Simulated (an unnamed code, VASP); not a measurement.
# What r²SCAN cost for Zn7Se8

The system is a supercell of composition Zn7Se8 with a charge of −2 per cell. A relaxation of the atoms at the r²SCAN level (15 atoms, 2×2×2 k mesh) took 7.2 s in the unnamed code, on 8 threads of an AMD EPYC 9R45 (Zen 5).

Starting cell: 15 atoms, edges of 8.011 Å, angles of 60°, 24.24 Å³ per atom. Relaxation of the atoms, run with the unnamed code. Further output: fields on a grid. Settings: plane waves to 500 eV with PAW; a 2×2×2 k mesh; no spin polarisation. r²SCAN took 7.2 s on 8 threads of an AMD EPYC 9R45 (Zen 5). Result: gap 1.76 eV.

Another structure of this composition: 15 atoms, edges of 8.106 Å, angles of 60°, 25.11 Å³ per atom. Single point with forces and stress, computed with VASP 6.6.1. Settings: plane waves to 520 eV with PAW (Se, Zn); a 2×2×2 k mesh; no spin polarisation; PBE with 1 MPI rank on an Intel Xeon Platinum 8488C (Sapphire Rapids). Result: largest force 0.031 eV/Å.

The r²SCAN run was launched with `dft run input.yaml --threads 8 --pin off --max-ram 20480MiB --backend cpu --events-out ev --progress --plain --runs-dir out`.

Each time is the wall time of a single run on a host shared with other jobs, which makes it rough. The times of the unnamed code are those of a development build of December 2026. Gaps lie between the cell's highest filled and lowest empty level on the k mesh. Results belong to these settings; their convergence is not shown here.
